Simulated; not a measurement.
# The cost of calculations on C4H5Li

C4H5Li (SMILES [Li][C]#CCC) has 10 atoms, and is taken here as neutral and with spin multiplicity 3, which need not be its ground state. A run at the PBE0/def2-TZVPD level (210 basis functions) finished in 2.3 min, on 2 threads of an Arm Neoverse V1. Every run below took under five minutes.

Neighbour distances: C–C 1.23 to 1.53 Å, Li–C 1.88 Å, C–H 1.10 Å. Single point, run with an electronic-structure code. Settings: def2-TZVPD (210 functions); unrestricted. PBE0 took 2.3 min on 2 threads of an Arm Neoverse V1. Result: energy −162.57975 hartree.

Another geometry was used too. Neighbour distances: C–C 1.21 to 1.53 Å, Li–C 1.84 Å, C–H 1.09 to 1.10 Å. Single point, computed with an electronic-structure code. Settings: def2-SVP (90 functions); unrestricted; no search from other starts. r²SCAN-D4 took 17 s on 2 threads of an Arm Neoverse V1. Result: energy −162.50461 hartree.

The PBE0/def2-TZVPD run was launched with `dft run input.yaml --threads 2 --pin off --max-ram 4350MiB --events-out events.jsonl --progress --plain --runs-dir runs`.

Times are wall-clock times, each measured once on a shared host, where other jobs can slow it. The program was a development build of December 2026, and later builds may differ in speed. Unless noted, its times include a search for a lower state from other starts. The results hold for the settings shown, and need not be converged.
